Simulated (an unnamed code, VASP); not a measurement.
# Timings for Mo18S35: PBE, PBE0 and more

The system is a supercell of composition Mo18S35. A run at the PBE0 level (53 atoms, 1×1×1 k mesh) needed 11 min in VASP, on one NVIDIA H100 GPU and 4 MPI ranks on an AMD EPYC 7R13 (Zen 3).

Cell: 53 atoms, edges of 9.367, 9.367 and 12.083 Å, angles of 90°, 90° and 120°, 17.32 Å³ per atom. Single points with forces, stress and fields on a grid, computed with VASP 6.6.1. Settings: plane waves to 400 eV with PAW (Mo_sv, S); a 1×1×1 k mesh; no spin polarisation.
- PBE: 5.9 min with 1 MPI rank on an Intel Xeon; pressure 6.2 GPa, largest force 0.013 eV/Å
- PBE0 (PRECFOCK = Fast): 11 min on one NVIDIA H100 GPU and 4 MPI ranks on an AMD EPYC 7R13 (Zen 3); gap 1.97 eV, pressure 0.7 GPa, largest force 0.570 eV/Å

No ratio is drawn from the two times, since the runs differ in hardware and settings. The time of PBE0 includes a first step with PBE, which took 2.8 min. A busy host probably lengthened the run of PBE0.

Cell: 53 atoms, edges of 9.367, 9.367 and 12.083 Å, angles of 90°, 90° and 120°, 17.32 Å³ per atom. Its atoms' positions may differ from those above. Single points with forces, computed with the unnamed code. Settings: a 1×1×1 shifted k mesh; no spin polarisation. Hardware for each run: one NVIDIA H100 GPU and 2 threads of an AMD EPYC 7R13 (Zen 3).
- PBE (plane waves to 550 eV with PAW (an earlier set)): gap 1.17 eV, largest force 0.006 eV/Å
- r²SCAN (plane waves to 500 eV with PAW (an earlier set)): gap 1.29 eV, largest force 0.220 eV/Å

Each step of the PBE0 run was launched with `mpirun -np 4 vasp_gam > vasp.out`.

Each time is the wall time of a single run on a host shared with other jobs, which makes it rough. Other jobs may have used the GPU too. The unnamed code was a development build of December 2026. Gaps lie between the cell's highest filled and lowest empty level on the k mesh. The 1×1×1 mesh is coarse, and a denser one would cost more. The results hold for the settings shown, and need not be converged.
